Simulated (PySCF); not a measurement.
# The cost of calculations on C13H10O6

C13H10O6 (SMILES CC1=CC(=O)C2(COc3cc(O)c(O)cc3C2=O)O1) has 29 atoms, and is taken here as neutral and with spin multiplicity 1. An NMR calculation at the B3LYP/pcSseg-1 level (373 basis functions) finished in 8.2 min in PySCF, on 1 thread of an Intel Xeon Platinum 8259CL (Cascade Lake).

Neighbour distances: C–O 1.21 to 1.42 Å, C–C 1.35 to 1.55 Å, O–H 0.96 to 0.97 Å, C–H 1.07 to 1.10 Å. NMR calculations, run with PySCF 2.14.0 (with in-house routines). Settings: pcSseg-1 (373 functions); density fitting. Each run used 1 thread of an Intel Xeon Platinum 8259CL (Cascade Lake).

| Method | Mean C shielding (ppm) | Mean H shielding (ppm) | HOMO–LUMO gap (eV) | Wall time |
| --- | --- | --- | --- | --- |
| PBE | 54.7 | 27.09 | 2.83 | 12 min |
| B3LYP | 51.2 | 27.26 | 4.31 | 8.2 min |
| PBE0 | 57.4 | 27.09 | 4.69 | 8.0 min |

No ratio to PBE is drawn for B3LYP or PBE0, because of possibly different loads on the hosts. A busy host probably lengthened the runs of PBE, B3LYP and PBE0.

Each time is the wall time of a single run on a shared host, where other jobs can slow it. The results hold for the settings shown, and need not be converged.
